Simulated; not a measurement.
# What PBE and CCSD(T) cost for CH4ClFGeO

CH4ClFGeO has 9 atoms, and is taken here with a charge of +1 and with spin multiplicity 2. A run at the CCSD(T)/def2-TZVPP level (239 basis functions) finished in 24 s, on one NVIDIA H100 GPU and 2 threads of an AMD EPYC 7R13 (Zen 3). Every run below took under five minutes.

Neighbour distances include: Ge–Cl 2.14 Å, Ge–F 1.73 Å, Ge–O 1.75 Å, Ge–C 1.92 Å. Single points, run with an electronic-structure code. Settings: unrestricted.

| Method | Basis | Energy (hartree) | Correlation energy (hartree) | Wall time | Hardware | Notes |
| --- | --- | --- | --- | --- | --- | --- |
| PBE-D4 | def2-TZVPP (239 functions) | −2751.90065 | – | 28 s | 2 threads, AMD EPYC 7R13 (Zen 3) |  |
| r²SCAN-D4 | def2-TZVPP (239 functions) | −2752.48292 | – | 79 s | 2 threads, AMD EPYC 7R13 (Zen 3) |  |
| B3LYP-D4 | def2-TZVPP (239 functions) | −2752.68287 | – | 66 s | 2 threads, AMD EPYC 7R13 (Zen 3) |  |
| PBE0-D4 | def2-TZVPP (239 functions) | −2751.97673 | – | 52 s | 2 threads, AMD EPYC 7R13 (Zen 3) |  |
| ωB97M-V | def2-TZVPP (239 functions) | −2752.39087 | – | 2.4 min | 2 threads, AMD EPYC 7R13 (Zen 3) |  |
| B2PLYP | def2-TZVPP (239 functions) | −2751.96841 | – | 2.1 min | 2 threads, AMD EPYC 7R13 (Zen 3) | 17 frozen orbitals |
| MP2 | def2-QZVPP (450 functions) | −2750.65817 | −1.37579 | 39 s | 1 × NVIDIA H100 + 2 threads, AMD EPYC 7R13 (Zen 3) | 17 frozen orbitals |
| CCSD(T) | def2-TZVPP (239 functions) | −2750.34600 | −1.12936 | 24 s | 1 × NVIDIA H100 + 2 threads, AMD EPYC 7R13 (Zen 3) | 17 frozen orbitals |

No ratio to PBE-D4/def2-TZVPP is drawn for the higher levels, because of different hardware or settings or searches for a lower state. The T1 diagnostic reaches 0.061, so coupled cluster is less dependable here than usual. A busy host probably lengthened the run of MP2/def2-QZVPP.

The CCSD(T)/def2-TZVPP run was launched with `dft run in.yaml --threads 2 --pin off --events-out ev --progress --plain --max-ram 32768MiB --backend cuda --devices 0, --max-vram 18GiB`.

Times are wall-clock times, each measured once on a shared host, where other jobs can slow it. Other jobs may have used the GPU too. The times of the program are those of a development build of December 2026. Unless noted, its times include a search for a lower state from other starts. The results hold for the settings shown, and need not be converged.
